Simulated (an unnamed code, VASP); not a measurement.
# Ti4 at 2 levels of theory: results, times and hardware

The system is a supercell of composition Ti4. A relaxation of the atoms and part of the cell at the r²SCAN level (4 atoms, 18×18×9 k mesh) needed 21 s in the unnamed code, on 4 threads of an Intel Xeon 6975P-C (Granite Rapids).

Starting cell: 4 atoms, edges of 2.932, 2.932 and 9.301 Å, angles of 90°, 90° and 120°, 17.31 Å³ per atom. Relaxation of the atoms and part of the cell, run with the unnamed code. Further output: fields on a grid. Settings: plane waves to 500 eV with PAW (an earlier set); an 18×18×9 k mesh; no spin polarisation. r²SCAN took 21 s on 4 threads of an Intel Xeon 6975P-C (Granite Rapids). Result: relaxed volume 17.27 Å³/atom, no gap.

Another structure of this composition: 4 atoms, edges of 2.936, 2.936 and 9.304 Å, angles of 90°, 90° and 120°, 17.37 Å³ per atom. Single point with forces, stress and fields on a grid, computed with VASP 6.6.1. Settings: plane waves to 400 eV with PAW (Ti_sv); an 18×18×9 k mesh; no spin polarisation; PBE with 1 MPI rank on an AMD EPYC (Zen 5). Result: no gap, pressure −0.9 GPa.

The r²SCAN run was launched with `dft run input.yaml --threads 4 --pin off --max-ram 10240MiB --backend cpu --events-out ev --progress --plain --runs-dir out`.

Times are wall-clock times, each measured once on a host shared with other jobs, which makes it rough. The unnamed code was a development build of December 2026, and later builds may differ in speed. Results belong to these settings; their convergence is not shown here.
